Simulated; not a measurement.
The cost of calculations on PH3O2

PH3O2 has 6 atoms, and is taken here with a charge of +1 and with spin multiplicity 2. A run at the CCSD(T)/def2-TZVPP level (146 basis functions) finished in 45 s, on 2 threads of an AMD EPYC 7B13 (Zen 3). Every run below took under a minute.

Neighbour distances: P–O 1.63 to 1.65 Å, P–H 1.43 Å, O–H 0.96 Å. Single points, computed with an electronic-structure code. Settings: unrestricted. Each one ran with 2 threads of an AMD EPYC 7B13 (Zen 3).

Method     Basis                       Energy (hartree)  Correlation energy (hartree)  Wall time  Notes
PBE-D4     def2-TZVPP (146 functions)  −493.05740        –                             2.1 s
r²SCAN-D4  def2-TZVPP (146 functions)  −493.27045        –                             3.0 s
B3LYP-D4   def2-TZVPP (146 functions)  −493.38867        –                             2.3 s
PBE0-D4    def2-TZVPP (146 functions)  −493.07754        –                             2.2 s
ωB97M-V    def2-TZVPP (146 functions)  −493.29542        –                             7.0 s
B2PLYP     def2-TZVPP (146 functions)  −493.14586        –                             4.1 s      7 frozen orbitals
MP2        def2-QZVPP (274 functions)  −492.67458        −0.65590                      12 s       7 frozen orbitals
CCSD(T)    def2-TZVPP (146 functions)  −492.64831        −0.64725                      45 s       7 frozen orbitals

No ratio to PBE-D4/def2-TZVPP is drawn for the higher levels, because of different settings or searches for a lower state.

The CCSD(T)/def2-TZVPP run was launched with:
    dft run in.yaml --threads 2 --pin off --events-out ev --progress --plain --max-ram 4352MiB

Each time is the wall time of a single run on a shared host, where other jobs can slow it. The times of the program are those of a development build of December 2026. Unless noted, its times include a search for a lower state from other starts. The results hold for the settings shown, and need not be converged.
